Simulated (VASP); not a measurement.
# The cost of calculations on DyPo

The system is a crystal of composition DyPo. A run at the r²SCAN level (2 atoms, 10×10×10 k mesh) took 4.5 min in VASP, with 8 MPI ranks on an Intel Xeon Platinum 8375C (Ice Lake). Every run below took under ten minutes.

Cell: 2 atoms, space group Fm-3m, edges of 4.394 Å, angles of 60°, 29.99 Å³ per atom. Single points with populations, run with VASP 6.6.1. Settings: spin-polarised.

| Method | Basis | k mesh | Gap (eV) | Pressure (GPa) | Net moment (μB) | Wall time | Hardware | Notes |
| --- | --- | --- | --- | --- | --- | --- | --- | --- |
| PBE+U | PAW (Dy, Po_d), 690 eV | 8×8×8 | none | 9.2 | 4.15 | 7.3 min | 1 MPI rank, AMD EPYC 7R13 (Zen 3) | U = 6 eV on Dy |
| r²SCAN | PAW (Dy, Po_d), 800 eV | 10×10×10 | none | 6.9 | 4.39 | 4.5 min | 8 MPI ranks, Intel Xeon Platinum 8375C (Ice Lake) |  |

No cost ratio is given, since the runs differ in hardware and settings. The time of r²SCAN includes a first step with PBE, which took 2.0 min.

Each step of the r²SCAN run was launched with `mpirun -np 8 vasp_std > vasp.out`.

Each time is the wall time of a single run on a host shared with other jobs, which makes it rough. Some runs may not have reached the lowest state. Results belong to these settings; their convergence is not shown here.
